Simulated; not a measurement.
# MgSi47C47 at 3 levels of theory: results, times and hardware

The system is a supercell of composition MgSi47C47 with a charge of −2 per cell. A run at the HSE06 level (95 atoms, 1×1×1 shifted k mesh) took 2.6 min, on 8 threads of an Arm Neoverse V2, building on an earlier run.

Cell: 95 atoms, edges of 10.718, 10.718 and 10.129 Å, angles of 90°, 90° and 120°, 10.61 Å³ per atom. Single points with forces, run with an electronic-structure code. Settings: a 1×1×1 shifted k mesh; no spin polarisation. Each one ran with 8 threads of an Arm Neoverse V2.

| Method | Basis | Gap (eV) | Largest force (eV/Å) | Wall time | Notes |
| --- | --- | --- | --- | --- | --- |
| PBE | PAW (an earlier set), 420 eV | 0.84 | 0.012 | 7.6 s | started from an earlier run |
| r²SCAN | PAW (an earlier set), 500 eV | 1.01 | 0.172 | 16 s |  |
| HSE06 | PAW (an earlier set), 420 eV | 1.46 | 0.207 | 2.6 min | started from an earlier run; also populations and analysis of states |

No ratio to PBE is drawn for r²SCAN or HSE06, since the runs differ in settings. The gap is 0.62 eV wider with HSE06 than with PBE.

The HSE06 run was launched with `dft run input.yaml --threads 8 --pin off --max-ram 18841MiB --backend cpu --events-out ev --progress --plain --runs-dir out`.

Times are wall-clock times, each measured once on a host shared with other jobs, which makes it rough. The times of the program are those of a development build of December 2026. Gaps lie between the cell's highest filled and lowest empty level on the k mesh. Results belong to these settings; their convergence is not shown here.
